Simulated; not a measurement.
# What PBE and PBE0 cost for Si3Se6

Si3Se6 has 9 atoms, and is taken here as neutral and with spin multiplicity 1. A run at the PBE0-D4/def2-SVP level (246 basis functions) took 16 s, on 4 threads of an Arm Neoverse V2. Every run below took under a minute.

Neighbour distances: Si–Se 2.11 to 2.56 Å. Single points, run with an electronic-structure code. Settings: def2-SVP (246 functions); no search from other starts. Hardware for each run: 4 threads of an Arm Neoverse V2.

| Method | Energy (hartree) | HOMO–LUMO gap (eV) | Wall time | Notes |
| --- | --- | --- | --- | --- |
| PBE-D4 | −15273.48761 | 0.62 | 6.0 s | started from an earlier run |
| PBE0-D4 | −15274.00057 | 2.03 | 16 s |  |

No cost ratio is given, since the runs differ in settings.

The PBE0-D4 run was launched with `dft run in.yaml --threads 4 --pin off --events-out ev --progress --plain --max-ram 6963MiB`.

Each time is the wall time of a single run on a shared host, where other jobs can slow it. The program was a development build of December 2026, and later builds may differ in speed. Results belong to these settings; their convergence is not shown here.
